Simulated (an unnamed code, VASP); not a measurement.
How long does PBE0 take for TiO2?

The system is a periodic cell of composition TiO2. A run at the PBE0 level (48 atoms, 1×1×1 k mesh) took 1.9 min in VASP, on one NVIDIA H100 GPU and 1 MPI rank on an Intel Xeon Platinum 8481C (Sapphire Rapids).

Cell: 48 atoms, space group Pbcn, edges of 8.637 Å, angles of 116.6°, 101° and 111.2°, 10.14 Å³ per atom. Single point with forces and stress, computed with VASP 6.6.1. Settings: plane waves to 520 eV with PAW (O, Ti_sv); a 1×1×1 k mesh; no spin polarisation. PBE0 (PRECFOCK = Fast) took 1.9 min on one NVIDIA H100 GPU and 1 MPI rank on an Intel Xeon Platinum 8481C (Sapphire Rapids). Result: gap 5.18 eV, pressure −0.9 GPa, largest force 0.082 eV/Å.

The time of PBE0 includes a first step with PBE, which took 28 s.

Another cell: 48 atoms, space group Pbcn, edges of 8.660 Å, angles of 117.2°, 101.2° and 110.5°, 10.22 Å³ per atom. Single point with forces and fields on a grid, computed with the unnamed code. Settings: plane waves to 420 eV with PAW; a 2×2×2 k mesh; no spin polarisation. PBE result: gap 2.48 eV, largest force 0.702 eV/Å.

The forces show that the atoms are well away from equilibrium.

Each step of the PBE0 run was launched with:
    mpirun -np 1 vasp_gam > vasp.out

Each time is the wall time of a single run on a shared host, where other jobs can slow it. Other jobs may have used the GPU too. Gaps are read on the k mesh, which can miss the band edges. The 1×1×1 mesh is coarse, and a denser one would cost more. Results belong to these settings; their convergence is not shown here.
